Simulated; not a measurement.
# What PBEsol and r²SCAN0 cost for Si2H3ClF2

Si2H3ClF2 has 8 atoms, and is taken here with a charge of +1 and with spin multiplicity 2. A run at the r²SCAN0-D4/def2-SVP level (97 basis functions) took 22 s, on 4 threads of an Arm Neoverse V1. Every run below took under a minute.

Neighbour distances: Si–Cl 2.03 Å, Si–Si 2.33 Å, Si–F 1.59 Å, Si–H 1.48 Å. Single points, run with an electronic-structure code. Settings: unrestricted. Each one ran with 4 threads of an Arm Neoverse V1.

| Method | Basis | Energy (hartree) | Wall time | Notes |
| --- | --- | --- | --- | --- |
| PBEsol-D4 | 6-31G* (88 functions) | −1237.37338 | 4.1 s |  |
| r²SCAN0-D4 | def2-SVP (97 functions) | −1239.74541 | 22 s | density fitting |

No ratio is drawn from the two times, since the runs differ in settings.

The r²SCAN0-D4/def2-SVP run was launched with `dft run in.yaml --threads 4 --pin off --events-out ev --progress --plain --max-ram 10444MiB`.

Each time is the wall time of a single run on a host shared with other jobs, which makes it rough. The program was a development build of December 2026, and later builds may differ in speed. Unless noted, its times include a search for a lower state from other starts. Results belong to these settings; their convergence is not shown here.
